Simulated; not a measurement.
# CB8: results and run times by method

CB8 has 9 atoms, and is taken here as neutral and with spin multiplicity 1. A run at the CCSD(T)/def2-TZVPP level (279 basis functions) finished in 10 s, on one NVIDIA H100 GPU and 2 threads of an AMD EPYC 7R13 (Zen 3), building on an earlier run. Every run below took under a minute.

Neighbour distances: B–C 1.44 to 1.79 Å, B–B 1.54 to 1.96 Å. Single points, run with an electronic-structure code. Settings: no search from other starts; started from an earlier run. Hardware for each run: one NVIDIA H100 GPU and 2 threads of an AMD EPYC 7R13 (Zen 3).

| Method | Basis | Energy (hartree) | Correlation energy (hartree) | HOMO–LUMO gap (eV) | Dipole (D) | Wall time | Notes |
| --- | --- | --- | --- | --- | --- | --- | --- |
| LDA | def2-TZVP (279 functions) | −234.15627 | – | 1.80 | – | 3.8 s |  |
| PBE-D4 | def2-TZVP (279 functions) | −236.33527 | – | 1.82 | 0.68 | 6.0 s | also forces |
| r²SCAN-D4 | def2-TZVP (279 functions) | −236.52626 | – | 2.05 | – | 7.0 s |  |
| B3LYP-D4 | def2-TZVP (279 functions) | −236.68056 | – | 3.02 | – | 5.5 s |  |
| PBE0-D4 | def2-TZVP (279 functions) | −236.35412 | – | 3.36 | – | 4.7 s |  |
| CCSD(T) | def2-TZVPP (279 functions) | −236.01675 | −1.02391 | – | – | 10 s | 9 frozen orbitals |

No ratio to PBE-D4/def2-TZVP is drawn for the higher levels, since the runs differ in settings.

The CCSD(T)/def2-TZVPP run was launched with `dft run in.yaml --threads 2 --pin off --events-out ev --progress --plain --max-ram 32768MiB --backend cuda --devices 0, --max-vram 18GiB`.

Times are wall-clock times, each measured once on a shared host, where other jobs can slow it. Other jobs may have used the GPU too. The times of the program are those of a development build of December 2026. The results hold for the settings shown, and need not be converged.
